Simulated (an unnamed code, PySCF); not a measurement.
C4H11NSi at 4 levels of theory: results, times and hardware

C4H11NSi (SMILES CC1C[SiH](C)N1) has 17 atoms, and is taken here as neutral and with spin multiplicity 1. A run at the CCSD(T)/def2-SVP level (143 basis functions) finished in 24 s in the unnamed code, on 4 threads of an Arm Neoverse V1.

Neighbour distances include: Si–N 1.74 Å, Si–C 1.88 to 1.90 Å, C–N 1.47 Å, C–C 1.53 to 1.57 Å. Single points, run with the unnamed code. Each one ran with 4 threads of an Arm Neoverse V1.

Method   Basis                       Energy (hartree)  Correlation energy (hartree)  Wall time  Notes
MP2      def2-TZVPP (351 functions)  −502.39344        −1.02802                      8.4 s      10 frozen orbitals
CCSD(T)  def2-SVP (143 functions)    −501.96008        −0.93574                      24 s       10 frozen orbitals

No ratio is drawn from the two times, since the runs differ in settings.

Another geometry was used too. Neighbour distances include: Si–N 1.72 Å, Si–C 1.89 to 1.91 Å, C–N 1.46 Å, C–C 1.52 to 1.54 Å. NMR calculation with field gradients, computed with PySCF 2.14.0 (with in-house routines). Settings: pcSseg-1 (164 functions); density fitting; PBE0. Result: mean C shielding 158.7 ppm, mean H shielding 30.11 ppm, HOMO–LUMO gap 7.32 eV.

Neighbour distances include: Si–N 1.72 Å, Si–C 1.89 to 1.91 Å, C–N 1.46 Å, C–C 1.52 to 1.54 Å. Single point, run with the unnamed code. Settings: def2-SVP (143 functions); no search from other starts. r²SCAN-D4 took 2.0 s on 4 threads of an Arm Neoverse V1. Result: energy −502.89727 hartree.

The CCSD(T)/def2-SVP run was launched with:
    dft run input.yaml --threads 4 --pin off --max-ram 7830MiB --events-out events.jsonl --progress --plain --runs-dir runs

Times are wall-clock times, each measured once on a host shared with other jobs, which makes it rough. The unnamed code was a development build of December 2026, and later builds may differ in speed. Unless noted, its times include a search for a lower state from other starts. The results hold for the settings shown, and need not be converged.
